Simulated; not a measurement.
# How long does RPA@PBE take for C12H12NS2?

C12H12NS2 (SMILES CN1C=CC(=CC=Cc2scc[s+]2)C=C1) has 27 atoms, and is taken here with a charge of +1 and with spin multiplicity 1. A run at the RPA@PBE/def2-SVP level (278 basis functions) needed 25 s, on 4 threads of an Intel Xeon at 2.7 GHz, building on an earlier run. Every run below took under a minute.

Neighbour distances: C–S 1.74 to 1.75 Å, C–N 1.37 to 1.47 Å, C–C 1.36 to 1.43 Å, C–H 1.10 to 1.11 Å. Single points, run with an electronic-structure code. Settings: no search from other starts. Hardware for each run: 4 threads of an Intel Xeon at 2.7 GHz.

| Method | Basis | Energy (hartree) | Correlation energy (hartree) | HOMO–LUMO gap (eV) | Wall time | Notes |
| --- | --- | --- | --- | --- | --- | --- |
| PBE-D4 | def2-SVP (278 functions) | −1313.81384 | – | 1.53 | 8.0 s | started from an earlier run |
| r²SCAN-D4 | def2-TZVP (549 functions) | −1315.26396 | – | 1.64 | 30 s | started from an earlier run |
| HF | STO-3G (95 functions) | −1295.76091 | – | 7.57 | 1.9 s |  |
| B3LYP-D3(BJ) | def2-mTZVP (327 functions) | −1315.62934 | – | – | 18 s |  |
| PBE0-D4 | def2-SVP (278 functions) | −1313.90831 | – | 2.74 | 17 s | started from an earlier run |
| MP2 | def2-SVP (278 functions) | −1312.01943 | −1.99442 | – | 23 s | 23 frozen orbitals; started from an earlier run |
| RPA@PBE | def2-SVP (278 functions) | −1313.05437 | −3.15455 | – | 25 s | 23 frozen orbitals; started from an earlier run |

No ratio to PBE-D4/def2-SVP is drawn for the higher levels, because of different settings or a start from an earlier run.

The RPA@PBE/def2-SVP run was launched with `dft run in.yaml --threads 4 --pin off --events-out ev --progress --plain --max-ram 9574MiB`.

Times are wall-clock times, each measured once on a shared host, where other jobs can slow it. The times of the program are those of a development build of December 2026. The results hold for the settings shown, and need not be converged.
